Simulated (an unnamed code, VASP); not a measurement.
# CdTeI6 at 2 levels of theory: results, times and hardware

The system is a crystal of composition CdTeI6. A relaxation of cell and atoms at the r²SCAN+rVV10 level (8 atoms, 4×4×4 k mesh) took 67 min in VASP, with 1 MPI rank on an Intel Xeon.

Starting cell: 8 atoms, space group Fm-3m, edges of 8.291 Å, angles of 60°, 50.37 Å³ per atom. Relaxation of cell and atoms, run with VASP 6.6.1. Settings: plane waves to 550 eV with PAW (Cd, I, Te); a 4×4×4 k mesh; no spin polarisation. r²SCAN+rVV10 took 67 min with 1 MPI rank on an Intel Xeon. Result: relaxed volume 51.31 Å³/atom, no gap.

The time of r²SCAN+rVV10 includes a first relaxation with PBE, which took 7.1 min.

Starting cell: 8 atoms, space group Fm-3m, edges of 8.061 Å, angles of 60°, 46.30 Å³ per atom. Relaxation of cell and atoms, computed with the unnamed code. Further output: fields on a grid. Settings: plane waves to 420 eV with PAW; a 4×4×4 k mesh; no spin polarisation. PBEsol result: relaxed volume 50.32 Å³/atom, no gap.

Each step of the r²SCAN+rVV10 run was launched with `mpirun -np 1 vasp_std > vasp.out`.

Times are wall-clock times, each measured once on a shared host, where other jobs can slow it. The results hold for the settings shown, and need not be converged.
